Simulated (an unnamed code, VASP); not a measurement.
Timings for Ba3Si: r²SCAN

The system is a crystal of composition Ba3Si. A relaxation of cell and atoms at the r²SCAN level (4 atoms, 6×6×6 k mesh) needed 40 s in the unnamed code, on 1 thread of an Arm Neoverse V1.

Starting cell: 4 atoms, space group Fm-3m, edges of 5.250 Å, angles of 60°, 25.58 Å³ per atom. Relaxation of cell and atoms, run with the unnamed code. Settings: plane waves to 500 eV with PAW; a 6×6×6 k mesh; no spin polarisation. r²SCAN took 40 s on 1 thread of an Arm Neoverse V1. Result: relaxed volume 36.01 Å³/atom, no gap.

Another cell: 4 atoms, space group Fm-3m, edges of 6.518 Å, angles of 60°, 48.96 Å³ per atom. Single point, computed with VASP 6.6.1. Settings: plane waves to 520 eV with PAW (Ba_sv, Si); a 4×4×4 k mesh; no spin polarisation; PBE. Result: no gap, pressure −2.2 GPa.

The r²SCAN run was launched with:
    dft run input.yaml --threads 1 --pin off --max-ram 2560MiB --backend cpu --events-out ev --progress --plain --runs-dir out

Times are wall-clock times, each measured once on a host shared with other jobs, which makes it rough. The unnamed code was a development build of December 2026, and later builds may differ in speed. The results hold for the settings shown, and need not be converged.
